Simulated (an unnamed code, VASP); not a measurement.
# How long does r²SCAN take for ScPTe4?

The system is a crystal of composition ScPTe4. A relaxation of cell and atoms at the r²SCAN+rVV10 level (6 atoms, 6×6×4 k mesh) took 80 min in VASP, with 1 MPI rank on an AMD EPYC (Zen 5).

Starting cell: 6 atoms, space group P-6m2, edges of 5.936, 5.936 and 5.436 Å, angles of 90°, 90° and 120°, 27.65 Å³ per atom. Relaxation of cell and atoms, computed with VASP 6.6.1. Settings: plane waves to 550 eV with PAW (P, Sc_sv, Te); a 6×6×4 k mesh; no spin polarisation. r²SCAN+rVV10 took 80 min with 1 MPI rank on an AMD EPYC (Zen 5). Result: relaxed volume 28.90 Å³/atom, no gap.

The time of r²SCAN+rVV10 includes a first relaxation with PBE, which took 9.1 min.

Starting cell: 6 atoms, space group P1, edges of 6.010, 5.903 and 5.469 Å, angles of 90.6°, 90.6° and 120°, 28.00 Å³ per atom. Relaxation of cell and atoms, computed with the unnamed code. Settings: plane waves to 420 eV with PAW; a 6×6×4 k mesh; no spin polarisation; PBEsol. Result: relaxed volume 29.34 Å³/atom, no gap.

Each step of the r²SCAN+rVV10 run was launched with `mpirun -np 1 vasp_std > vasp.out`.

Each time is the wall time of a single run on a shared host, where other jobs can slow it. The unnamed code was a development build of December 2026. The results hold for the settings shown, and need not be converged.
